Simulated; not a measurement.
The cost of calculations on GeO2

GeO2 has 3 atoms, and is taken here as neutral and with spin multiplicity 5, which need not be its ground state. A run at the CCSD(T)/def2-TZVPP level (110 basis functions) finished in 14 s, on one NVIDIA H100 GPU and 2 threads of an AMD EPYC 7R13 (Zen 3). Every run below took under ten minutes.

Neighbour distances: Ge–O 1.74 Å. Single points, computed with an electronic-structure code.

Method    Basis                       Energy (hartree)  Correlation energy (hartree)  Wall time  Hardware                                            Notes
LDA       cc-pVDZ (55 functions)      −2222.93963       –                             6.0 s      1 thread, Arm Neoverse V1                           unrestricted
PBE       cc-pVDZ (55 functions)      −2226.71573       –                             14 s       1 thread, Arm Neoverse V1                           unrestricted
r²SCAN    def2-QZVPP (203 functions)  −2227.25025       –                             5.4 min    1 thread, Arm Neoverse V1                           unrestricted
HF        cc-pVDZ (55 functions)      −2224.90105       –                             6.5 s      1 thread, Arm Neoverse V1                           unrestricted
B3LYP     cc-pVDZ (55 functions)      −2227.21204       –                             19 s       1 thread, Arm Neoverse V1                           unrestricted
PBE0      cc-pVDZ (55 functions)      −2226.75267       –                             21 s       1 thread, Arm Neoverse V1                           unrestricted
ωB97M-V   cc-pVDZ (55 functions)      −2227.01432       –                             58 s       1 thread, Arm Neoverse V1                           unrestricted
B2PLYP    cc-pVDZ (55 functions)      −2226.62866       –                             30 s       1 thread, Arm Neoverse V1                           16 frozen orbitals; unrestricted
RPA@PBE   cc-pVDZ (55 functions)      −2225.44738       −0.72406                      19 s       1 thread, Arm Neoverse V1                           16 frozen orbitals; unrestricted
CCSD(T)   cc-pVDZ (55 functions)      −2225.26828       −0.36723                      40 s       1 thread, Arm Neoverse V1                           16 frozen orbitals; unrestricted
CCSD(T)   def2-TZVPP (110 functions)  −2225.47783       −0.48840                      14 s       1 × NVIDIA H100 + 2 threads, AMD EPYC 7R13 (Zen 3)  16 frozen orbitals; restricted open-shell
CCSDT(Q)  cc-pVDZ (55 functions)      −2225.27726       −0.38809                      2.5 min    1 thread, Arm Neoverse V1                           16 frozen orbitals; restricted open-shell

No ratio to PBE/cc-pVDZ is drawn for the higher levels, because of different hardware or settings or searches for a lower state. The T1 diagnostic reaches 0.068, so coupled cluster is less dependable here than usual.

Another geometry was used too. Neighbour distances: Ge–O 1.87 Å. Single points, computed with an electronic-structure code. Settings: def2-TZVP (110 functions); unrestricted; no search from other starts; started from an earlier run. Hardware for each run: 4 threads of an Arm Neoverse V2.

Method  Energy (hartree)  Correlation energy (hartree)  Wall time  Notes
PBE-D4  −2226.81548       –                             1.8 s
MP2     −2225.57295       −0.56292                      0.90 s     11 frozen orbitals

No ratio is drawn from the two times, because of a start from an earlier run.

The CCSD(T)/def2-TZVPP run was launched with:
    dft run in.yaml --threads 2 --pin off --events-out ev --progress --plain --max-ram 16896MiB --backend cuda --devices 0, --max-vram 18GiB

Times are wall-clock times, each measured once on a shared host, where other jobs can slow it. Other jobs may have used the GPU too. The program was a development build of December 2026, and later builds may differ in speed. Unless noted, its times include a search for a lower state from other starts. Results belong to these settings; their convergence is not shown here.
